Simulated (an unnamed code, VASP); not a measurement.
Timings for Al32O47Cl: PBE, HSE06 and more

The system is a supercell of composition Al32O47Cl with a charge of −1 per cell. A run at the HSE06 level (80 atoms, 1×1×1 k mesh) needed 12 s in the unnamed code, on one NVIDIA H100 GPU and 4 threads of an AMD EPYC 7R13 (Zen 3), building on an earlier run.

Cell: 80 atoms, edges of 10.361 Å, angles of 55.3°, 8.76 Å³ per atom. Single points with forces, computed with the unnamed code. Settings: no spin polarisation. Each run used one NVIDIA H100 GPU and 4 threads of an AMD EPYC 7R13 (Zen 3).

Method  Basis                         k mesh         Gap (eV)  Largest force (eV/Å)  Wall time  Notes
PBE     PAW (an earlier set), 420 eV  2×2×2 shifted  0.49      0.078                 11 s       started from an earlier run; also populations and analysis of states
r²SCAN  PAW (an earlier set), 500 eV  1×1×1          1.80      0.165                 4.0 s
HSE06   PAW (an earlier set), 420 eV  1×1×1          2.21      0.187                 12 s       started from an earlier run; also populations and analysis of states

No ratio to PBE is drawn for r²SCAN or HSE06, since the runs differ in settings. At one k point in this cell, the results of HSE06 may be off.

The cell is the same as above. Single points with forces and stress, run with VASP 6.6.1. Settings: a 1×1×1 k mesh; no spin polarisation.

Method  Basis                    Largest force (eV/Å)  Hardware                                              Notes
PBE     PAW (Al, Cl, O), 520 eV  0.028                 1 MPI rank, AMD EPYC (Zen 5)                          also fields on a grid
r²SCAN  PAW (Al, Cl, O), 580 eV  0.149                 1 MPI rank, AMD EPYC (Zen 5)                          also fields on a grid
HSE06   PAW (Al, Cl, O), 520 eV  0.169                 1 × NVIDIA H100 + 4 MPI ranks, AMD EPYC 7R13 (Zen 3)  PRECFOCK = Fast

Each step of the HSE06 (VASP) run was launched with:
    mpirun -np 4 vasp_gam > vasp.out

Each time is the wall time of a single run on a host shared with other jobs, which makes it rough. Other jobs may have used the GPU too. The unnamed code was a development build of December 2026, and later builds may differ in speed. Gaps lie between the cell's highest filled and lowest empty level on the k mesh. The 1×1×1 mesh is coarse, and a denser one would cost more. Results belong to these settings; their convergence is not shown here.
